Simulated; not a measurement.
# Timings for Ga16GeN14: PBE, HSE06 and more

The system is a supercell of composition Ga16GeN14 with a charge of −1 per cell. A run at the HSE06 level (31 atoms, 1×1×1 shifted k mesh) needed 40 s, on one NVIDIA H100 GPU and 2 threads of an AMD EPYC 7R13 (Zen 3), building on an earlier run. Every run below took under a minute.

Cell: 31 atoms, edges of 6.437, 6.437 and 10.487 Å, angles of 90°, 90° and 120°, 12.14 Å³ per atom. Single points with forces, computed with an electronic-structure code. Settings: a 1×1×1 shifted k mesh; spin-polarised; total moment held. Hardware for each run: one NVIDIA H100 GPU and 2 threads of an AMD EPYC 7R13 (Zen 3).

| Method | Basis | Gap (eV) | Largest force (eV/Å) | Net moment (μB) | Wall time | Notes |
| --- | --- | --- | --- | --- | --- | --- |
| PBE | PAW (an earlier set), 550 eV | 0.53 | 0.032 | 1.00 | 2.4 s |  |
| r²SCAN | PAW (an earlier set), 500 eV | 0.97 | 0.263 | 1.00 | 3.3 s |  |
| HSE06 | PAW (an earlier set), 420 eV | 1.49 | 0.350 | 1.00 | 40 s | started from an earlier run; also populations, field gradients and analysis of states |

No ratio to PBE is drawn for r²SCAN or HSE06, since the runs differ in settings. At one k point in this cell, the results of HSE06 may be off.

Times are wall-clock times, each measured once on a host shared with other jobs, which makes it rough. Other jobs may have used the GPU too. The times of the program are those of a development build of December 2026. With spin, its times can include a search for a lower state. Gaps lie between the cell's highest filled and lowest empty level on the k mesh. The 1×1×1 mesh is coarse, and a denser one would cost more. Results belong to these settings; their convergence is not shown here.
